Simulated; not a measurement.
# The cost of calculations on LaHO2

The system is a crystal of composition LaHO2. A relaxation of cell and atoms at the r²SCAN+rVV10 level (8 atoms, 6×6×6 k mesh) needed 54 s, on 2 threads of an AMD EPYC 7R13 (Zen 3). Every run below took under five minutes.

Starting cell: 8 atoms, space group I4/mcm, edges of 4.834 Å, angles of 110.8°, 110.8° and 106.8°, 10.85 Å³ per atom. Relaxation of cell and atoms, run with an electronic-structure code. Further output: fields on a grid. Settings: plane waves to 500 eV with PAW; a 6×6×6 k mesh; no spin polarisation. r²SCAN+rVV10 took 54 s on 2 threads of an AMD EPYC 7R13 (Zen 3). Result: relaxed volume 11.07 Å³/atom, gap 1.16 eV.

Starting cell: 16 atoms, space group P1, edges of 4.868, 4.754 and 9.774 Å, angles of 110.7°, 111.4° and 105.9°, 10.92 Å³ per atom. Relaxation of cell and atoms, run with an electronic-structure code. Further output: fields on a grid. Settings: plane waves to 420 eV with PAW; a 4×4×4 k mesh; no spin polarisation. PBEsol took 3.6 min on one NVIDIA H100 GPU and 2 threads of an AMD EPYC 7R13 (Zen 3). Result: relaxed volume 11.53 Å³/atom, gap 1.99 eV.

The r²SCAN+rVV10 run was launched with `dft run input.yaml --threads 2 --pin off --max-ram 29491MiB --backend cpu --events-out ev --progress --plain --runs-dir out`.

Each time is the wall time of a single run on a host shared with other jobs, which makes it rough. Other jobs may have used the GPU too. The times of the program are those of a development build of December 2026. Gaps are read on the k mesh, which can miss the band edges. The results hold for the settings shown, and need not be converged.
